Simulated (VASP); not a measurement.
# What PBE and r²SCAN cost for CsTaS2

The system is a crystal of composition CsTaS2. A run at the r²SCAN level (4 atoms, 7×7×3 k mesh) needed 10 min in VASP, with 1 MPI rank on an Intel Xeon Platinum 8488C (Sapphire Rapids).

Cell: 4 atoms, space group P-6m2, edges of 3.542, 3.542 and 8.268 Å, angles of 90°, 90° and 120°, 22.46 Å³ per atom. Single points with forces and stress, run with VASP 6.6.1. Settings: plane waves to 520 eV with PAW (Cs_sv, S, Ta_pv); a 7×7×3 k mesh; no spin polarisation.
- PBE: 3.0 min with 1 MPI rank on an AMD EPYC 7571; gap 0.30 eV, pressure 0.2 GPa, largest force 0.034 eV/Å
- r²SCAN (also bands on a path): 10 min with 1 MPI rank on an Intel Xeon Platinum 8488C (Sapphire Rapids); gap 0.41 eV, pressure −0.6 GPa, largest force 0.109 eV/Å

No cost ratio is given, since the runs differ in hardware and settings. From PBE to r²SCAN the gap goes from 0.30 to 0.41 eV.

The r²SCAN run was launched with `mpirun -np 1 vasp_std > vasp.out`.

Times are wall-clock times, each measured once on a host shared with other jobs, which makes it rough. Gaps are read on the k mesh, which can miss the band edges. The results hold for the settings shown, and need not be converged.
